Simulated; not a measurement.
# What r²SCAN and B3LYP cost for CH7BClNO

CH7BClNO has 12 atoms, and is taken here as neutral and with spin multiplicity 1. A geometry optimisation at the B3LYP/def2-SVP level (109 basis functions) took 55 s, on 4 threads of an Arm Neoverse V2.

Neighbour distances at the start include: B–O 1.40 Å, B–N 1.40 Å, B–C 1.58 Å, Cl–H 1.33 Å. No bond of normal length joins CH6BNO and HCl, which come within 2.20 Å. Geometry optimisation, run with an electronic-structure code. Settings: def2-SVP (109 functions). B3LYP took 55 s on 4 threads of an Arm Neoverse V2. Result: energy −657.19759 hartree, dipole 2.97 D.

Neighbour distances at the start include: B–O 1.36 Å, B–N 1.49 Å, B–C 1.58 Å, Cl–H 1.34 Å. No bond of normal length joins CH6BNO and HCl, which come within 2.25 Å. Geometry optimisation, run with an electronic-structure code. Settings: def2-SVP (109 functions). r²SCAN took 49 s on 4 threads of an Arm Neoverse V2. Result: energy −657.03214 hartree, dipole 3.38 D.

The B3LYP run was launched with `dft run input.yaml --threads 4 --pin off --max-ram 5120MiB --backend cpu --events-out ev --progress --plain --runs-dir out`.

Times are wall-clock times, each measured once on a shared host, where other jobs can slow it. The program was a development build of December 2026, and later builds may differ in speed. Unless noted, its times include a search for a lower state from other starts. Results belong to these settings; their convergence is not shown here.
